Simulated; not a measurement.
BGeCl at 11 levels of theory: results, times and hardware

BGeCl has 3 atoms, and is taken here as neutral and with spin multiplicity 1. A run at the CCSD(T)/cc-pVDZ level (59 basis functions) took 4.9 s, on 1 thread of an AMD EPYC. Every run below took under a minute.

Neighbour distances: B–Ge 1.95 Å, B–Cl 1.69 Å. Single points, run with an electronic-structure code. Settings: cc-pVDZ (59 functions). Hardware for each run: 1 thread of an AMD EPYC.

Method   Energy (hartree)  Correlation energy (hartree)  Wall time  Notes
PBE      −2561.43569       –                             20 s       unrestricted
revPBE   −2561.73025       –                             20 s       unrestricted
r²SCAN   −2561.92035       –                             45 s       unrestricted
HF       −2559.48551       –                             15 s       unrestricted
B3LYP    −2562.03821       –                             22 s       unrestricted
PBE0     −2561.52755       –                             23 s       unrestricted
ωB97M-V  −2561.82849       –                             52 s       unrestricted
B2PLYP   −2561.38274       –                             24 s       20 frozen orbitals; unrestricted
MP2      −2559.76152       −0.30766                      6.0 s      no frozen orbitals; also forces
RPA@PBE  −2559.91148       −0.45828                      28 s       20 frozen orbitals; unrestricted
CCSD(T)  −2559.77398       −0.32012                      4.9 s      20 frozen orbitals

No ratio to PBE is drawn for the higher levels, because of different settings or searches for a lower state. ⟨S²⟩ of the unrestricted determinant reaches 1.01, against 0.00 for a pure spin state.

The CCSD(T) run was launched with:
    dft run in.yaml --threads 1 --pin off --events-out ev --progress --plain --max-ram 2393MiB

Times are wall-clock times, each measured once on a host shared with other jobs, which makes it rough. The times of the program are those of a development build of December 2026. Unless noted, its times include a search for a lower state from other starts. Results belong to these settings; their convergence is not shown here.
